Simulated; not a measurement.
# C5H7N2O2 at 3 levels of theory: results, times and hardware

C5H7N2O2 (SMILES C[n+]1c[nH]cc1C(=O)O) has 16 atoms, and is taken here with a charge of +1 and with spin multiplicity 1. A run at the CCSD(T)/def2-SVP level (161 basis functions) needed 54 s, on 4 threads of an Arm Neoverse V2. Every run below took under a minute.

Neighbour distances include: C–O 1.20 to 1.34 Å, C–N 1.33 to 1.47 Å, C–C 1.38 to 1.49 Å, O–H 0.98 Å. Single points, computed with an electronic-structure code. Hardware for each run: 4 threads of an Arm Neoverse V2.
- MP2 (def2-TZVPP, 377 functions; 9 frozen orbitals): 9.9 s; energy −453.67325 hartree, correlation energy −1.65159 hartree
- CCSD(T) (def2-SVP, 161 functions; 9 frozen orbitals): 54 s; energy −452.94169 hartree, correlation energy −1.43602 hartree

No cost ratio is given, since the runs differ in settings.

Another geometry was used too. Neighbour distances include: C–O 1.19 to 1.33 Å, C–N 1.32 to 1.44 Å, C–C 1.37 to 1.49 Å, O–H 0.97 Å. Single point, run with an electronic-structure code. Settings: def2-SVP (161 functions); no search from other starts. r²SCAN-D4 took 1.9 s on 4 threads of an Arm Neoverse V2. Result: energy −453.90870 hartree.

The CCSD(T)/def2-SVP run was launched with `dft run input.yaml --threads 4 --pin off --max-ram 7830MiB --events-out events.jsonl --progress --plain --runs-dir runs`.

Each time is the wall time of a single run on a shared host, where other jobs can slow it. The times of the program are those of a development build of December 2026. Unless noted, its times include a search for a lower state from other starts. The results hold for the settings shown, and need not be converged.
